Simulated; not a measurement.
# AlSiNH6OF at 12 levels of theory: results, times and hardware

AlSiNH6OF has 11 atoms, and is taken here as neutral and with spin multiplicity 2. A run at the CCSD(T)/def2-TZVPP level (261 basis functions) needed 10 s, on one NVIDIA H100 GPU and 4 threads of an AMD EPYC 7R13 (Zen 3). Every run below took under a minute.

Neighbour distances include: Al–F 1.67 Å, Si–O 1.67 Å, Al–O 1.95 Å, Al–N 1.88 Å. The geometry comes from a search for a transition state. Single points, run with an electronic-structure code. Settings: unrestricted.

| Method | Basis | Energy (hartree) | Correlation energy (hartree) | Wall time | Hardware | Notes |
| --- | --- | --- | --- | --- | --- | --- |
| LDA | def2-TZVPP (261 functions) | −761.73342 | – | 1.6 s | 4 threads, AMD EPYC 7R13 (Zen 3) |  |
| PBE-D4 | def2-TZVPP (261 functions) | −765.07058 | – | 2.7 s | 4 threads, AMD EPYC 7R13 (Zen 3) |  |
| B97M-V | def2-TZVPP (261 functions) | −765.39089 | – | 9.5 s | 4 threads, AMD EPYC 7R13 (Zen 3) |  |
| r²SCAN-D4 | def2-TZVPP (261 functions) | −765.44474 | – | 6.0 s | 4 threads, AMD EPYC 7R13 (Zen 3) |  |
| HF | STO-3G (39 functions) | −753.77049 | – | 0.20 s | 4 threads, AMD EPYC 7R13 (Zen 3) |  |
| B3LYP-D4 | def2-TZVPP (261 functions) | −765.66397 | – | 5.5 s | 4 threads, AMD EPYC 7R13 (Zen 3) |  |
| PBE0-D4 | def2-TZVPP (261 functions) | −765.12599 | – | 5.5 s | 4 threads, AMD EPYC 7R13 (Zen 3) |  |
| ωB97M-V | def2-TZVPP (261 functions) | −765.48134 | – | 13 s | 4 threads, AMD EPYC 7R13 (Zen 3) |  |
| PBE-QIDH | def2-TZVPP (261 functions) | −764.92287 | – | 6.5 s | 4 threads, AMD EPYC 7R13 (Zen 3) | 13 frozen orbitals |
| MP2 | def2-QZVPP (491 functions) | −764.37708 | −0.99036 | 5.5 s | 1 × NVIDIA H100 + 4 threads, AMD EPYC 7R13 (Zen 3) | 13 frozen orbitals |
| RPA@PBE | def2-TZVPP (261 functions) | −764.77125 | −1.48480 | 7.5 s | 4 threads, AMD EPYC 7R13 (Zen 3) | 13 frozen orbitals |
| CCSD(T) | def2-TZVPP (261 functions) | −764.33627 | −0.97835 | 10 s | 1 × NVIDIA H100 + 4 threads, AMD EPYC 7R13 (Zen 3) | 13 frozen orbitals |

No ratio to PBE-D4/def2-TZVPP is drawn for the higher levels, because of different hardware or settings or searches for a lower state.

Neighbour distances at the start include: Al–F 1.69 Å, Si–O 1.69 Å, Al–O 2.05 Å, Al–N 1.82 Å. Geometry optimisation, computed with an electronic-structure code. Settings: def2-TZVP (203 functions); unrestricted. PBE0-D4 took 28 s on one NVIDIA H100 GPU and 4 threads of an AMD EPYC 7R13 (Zen 3). Result: energy −765.12309 hartree, dipole 2.89 D.

The CCSD(T)/def2-TZVPP run was launched with `dft run in.yaml --threads 4 --pin off --events-out ev --progress --plain --max-ram 63488MiB --backend cuda --devices 0, --max-vram 37GiB`.

Times are wall-clock times, each measured once on a shared host, where other jobs can slow it. Other jobs may have used the GPU too. The program was a development build of December 2026, and later builds may differ in speed. Unless noted, its times include a search for a lower state from other starts. The results hold for the settings shown, and need not be converged.
